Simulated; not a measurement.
# How long does CCSD(T) take for C2H2BFO2?

C2H2BFO2 (SMILES OB(F)C1=CO1) has 8 atoms, and is taken here as neutral and with spin multiplicity 1. A run at the CCSD(T)/def2-TZVPP level (214 basis functions) took 3.5 min, on 2 threads of an Arm Neoverse V1.

Neighbour distances include: B–F 1.33 Å, C–O 1.31 to 1.74 Å, B–O 1.35 Å, C–C 1.30 Å. Single points, run with an electronic-structure code. Each one ran with 2 threads of an Arm Neoverse V1.

| Method | Basis | Energy (hartree) | Correlation energy (hartree) | HOMO–LUMO gap (eV) | Dipole (D) | Wall time | Notes |
| --- | --- | --- | --- | --- | --- | --- | --- |
| LDA | def2-TZVPP (214 functions) | −350.02377 | – | 2.94 | – | 1.6 s |  |
| revPBE-D4 | def2-TZVPP (214 functions) | −352.61154 | – | 3.08 | – | 2.6 s |  |
| B97M-V | def2-TZVPP (214 functions) | −352.63377 | – | 3.59 | – | 13 s |  |
| r²SCAN-D4 | def2-TZVPP (214 functions) | −352.52745 | – | 3.46 | 2.19 | 6.5 s | also forces |
| HSE06-D4 | def2-TZVPP (214 functions) | −352.30087 | – | 4.44 | – | 4.0 s |  |
| PBE0-D4 | def2-TZVPP (214 functions) | −352.31708 | – | 5.23 | – | 3.6 s |  |
| r²SCANh-D4 | def2-TZVPP (214 functions) | −352.50399 | – | 4.27 | – | 6.5 s |  |
| PBE-QIDH | def2-TZVPP (214 functions) | −352.25785 | – | – | – | 8.0 s | 6 frozen orbitals |
| MP2 | def2-QZVPP (402 functions) | −352.10120 | −1.20527 | – | – | 29 s | 6 frozen orbitals |
| RPA@PBE | def2-TZVPP (214 functions) | −352.51923 | −1.71495 | – | – | 7.5 s | 6 frozen orbitals |
| CCSD(T) | def2-TZVPP (214 functions) | −352.05554 | −1.17547 | – | – | 3.5 min | 6 frozen orbitals |

With matching settings and hardware, PBE-QIDH/def2-TZVPP took about 5.2 times as long as LDA/def2-TZVPP, RPA@PBE/def2-TZVPP about 4.8 times and CCSD(T)/def2-TZVPP about 140 times. No ratio to LDA/def2-TZVPP is drawn for r²SCAN-D4/def2-TZVPP or MP2/def2-QZVPP, since the runs differ in settings.

The CCSD(T)/def2-TZVPP run was launched with `dft run in.yaml --threads 2 --pin off --events-out ev --progress --plain --max-ram 4352MiB`.

Times are wall-clock times, each measured once on a host shared with other jobs, which makes it rough. The times of the program are those of a development build of December 2026. Unless noted, its times include a search for a lower state from other starts. The results hold for the settings shown, and need not be converged.
